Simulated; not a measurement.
# The cost of calculations on Sn2Ge5

Sn2Ge5 has 7 atoms, and is taken here as neutral and with spin multiplicity 1. A run at the PBE0-D4/def2-TZVP level (340 basis functions) took 37 s, on 4 threads of an Intel Xeon at 2.7 GHz. Every run below took under a minute.

Neighbour distances: Sn–Sn 3.05 Å, Sn–Ge 2.78 to 2.96 Å, Ge–Ge 2.53 to 2.91 Å. Single points, run with an electronic-structure code. Settings: def2-TZVP (340 functions); no search from other starts; core potential. Each run used 4 threads of an Intel Xeon at 2.7 GHz.

| Method | Energy (hartree) | HOMO–LUMO gap (eV) | Wall time | Notes |
| --- | --- | --- | --- | --- |
| PBE-D4 | −10812.29526 | 0.85 | 12 s | started from an earlier run |
| HF | −10803.61606 | 5.67 | 50 s | started from an earlier run |
| PBE0-D4 | −10812.53902 | 2.03 | 37 s |  |

No ratio to PBE-D4 is drawn for PBE0-D4, since the runs differ in settings.

The PBE0-D4 run was launched with `dft run in.yaml --threads 4 --pin off --events-out ev --progress --plain --max-ram 6963MiB`.

Times are wall-clock times, each measured once on a host shared with other jobs, which makes it rough. The program was a development build of December 2026, and later builds may differ in speed. Results belong to these settings; their convergence is not shown here.
